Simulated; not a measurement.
# What PBE and PBE0 cost for As2Te4

As2Te4 has 6 atoms, and is taken here as neutral and with spin multiplicity 3, which need not be its ground state. A run at the PBE0-D4/def2-TZVPD level (344 basis functions) took 91 s, on 4 threads of an Arm Neoverse V1. Every run below took under five minutes.

Neighbour distances: Te–Te 3.36 Å, As–Te 2.47 to 2.81 Å. Single points, run with an electronic-structure code. Settings: def2-TZVPD (344 functions); unrestricted; no search from other starts; core potential. Each run used 4 threads of an Arm Neoverse V1.

| Method | Energy (hartree) | Wall time | Notes |
| --- | --- | --- | --- |
| PBE-D4 | −5543.32552 | 48 s | started from an earlier run |
| revPBE-D4 | −5543.85031 | 48 s | started from an earlier run |
| PBE0-D4 | −5543.49598 | 91 s |  |

No ratio to PBE-D4 is drawn for PBE0-D4, since the runs differ in settings.

The PBE0-D4 run was launched with `dft run in.yaml --threads 4 --pin off --events-out ev --progress --plain --max-ram 6963MiB`.

Times are wall-clock times, each measured once on a host shared with other jobs, which makes it rough. The times of the program are those of a development build of December 2026. Results belong to these settings; their convergence is not shown here.
